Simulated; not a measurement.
# Ge5S5 at 2 levels of theory: results, times and hardware

Ge5S5 has 10 atoms, and is taken here as neutral and with spin multiplicity 3, which need not be its ground state. A run at the PBE0-D4/def2-SVP level (250 basis functions) needed 94 s, on 4 threads of an Arm Neoverse V1.

Neighbour distances: Ge–Ge 2.58 to 2.69 Å, Ge–S 2.21 to 2.49 Å. Single points, run with an electronic-structure code. Settings: def2-SVP (250 functions); unrestricted; no search from other starts. Hardware for each run: 4 threads of an Arm Neoverse V1.

| Method | Energy (hartree) | Wall time | Notes |
| --- | --- | --- | --- |
| PBE-D4 | −12371.97343 | 57 s | started from an earlier run |
| PBE0-D4 | −12372.35811 | 94 s |  |

No ratio is drawn from the two times, since the runs differ in settings.

The PBE0-D4 run was launched with `dft run in.yaml --threads 4 --pin off --events-out ev --progress --plain --max-ram 6963MiB`.

Each time is the wall time of a single run on a shared host, where other jobs can slow it. The program was a development build of December 2026, and later builds may differ in speed. Results belong to these settings; their convergence is not shown here.
